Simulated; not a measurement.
# Timings for Ge3O2: PBE, PBE0 and more

Ge3O2 has 5 atoms, and is taken here with a charge of −1 and with spin multiplicity 2. A run at the PBE0-D4/def2-TZVPD level (242 basis functions) needed 76 s, on 4 threads of an Arm Neoverse V2. Every run below took under five minutes.

Neighbour distances: Ge–Ge 2.54 to 2.99 Å, Ge–O 1.93 to 2.19 Å. Single points, computed with an electronic-structure code. Settings: def2-TZVPD (242 functions); unrestricted; no search from other starts. Hardware for each run: 4 threads of an Arm Neoverse V2.
- PBE-D4 (started from an earlier run): 17 s; energy −6380.57026 hartree
- r²SCAN-D4 (started from an earlier run): 45 s; energy −6381.54083 hartree
- PBE0-D4: 76 s; energy −6380.69151 hartree

No ratio to PBE-D4 is drawn for r²SCAN-D4 or PBE0-D4, because of different settings or a start from an earlier run. The highest filled level lies above zero in at least one run, where the extra charge is then held only by the finite basis.

The PBE0-D4 run was launched with `dft run in.yaml --threads 4 --pin off --events-out ev --progress --plain --max-ram 4787MiB`.

Each time is the wall time of a single run on a host shared with other jobs, which makes it rough. The times of the program are those of a development build of December 2026. The results hold for the settings shown, and need not be converged.
